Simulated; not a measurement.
Si2H2ClF2: results and run times by method

Si2H2ClF2 (SMILES F[Si](F)[SiH2]Cl) has 7 atoms, and is taken here as neutral and with spin multiplicity 2. A run at the r²SCAN-D4/def2-SVP level (92 basis functions) took 2.0 s, on 2 threads of an Intel Xeon Platinum 8375C (Ice Lake).

Neighbour distances: Si–Cl 2.02 Å, Si–Si 2.29 Å, Si–F 1.62 Å, Si–H 1.46 to 1.47 Å. Single points, run with an electronic-structure code. Settings: unrestricted. Hardware for each run: 2 threads of an Intel Xeon Platinum 8375C (Ice Lake).

Method     Basis                    Energy (hartree)  Wall time  Notes
r²SCAN-D4  def2-SVP (92 functions)  −1239.52915       2.0 s      no search from other starts
HF         STO-3G (39 functions)    −1223.08597       0.26 s

No ratio is drawn from the two times, since the runs differ in settings.

The r²SCAN-D4/def2-SVP run was launched with:
    dft run input.yaml --threads 2 --pin off --max-ram 4350MiB --events-out events.jsonl --progress --plain --runs-dir runs

Each time is the wall time of a single run on a shared host, where other jobs can slow it. The times of the program are those of a development build of December 2026. Unless noted, its times include a search for a lower state from other starts. Results belong to these settings; their convergence is not shown here.
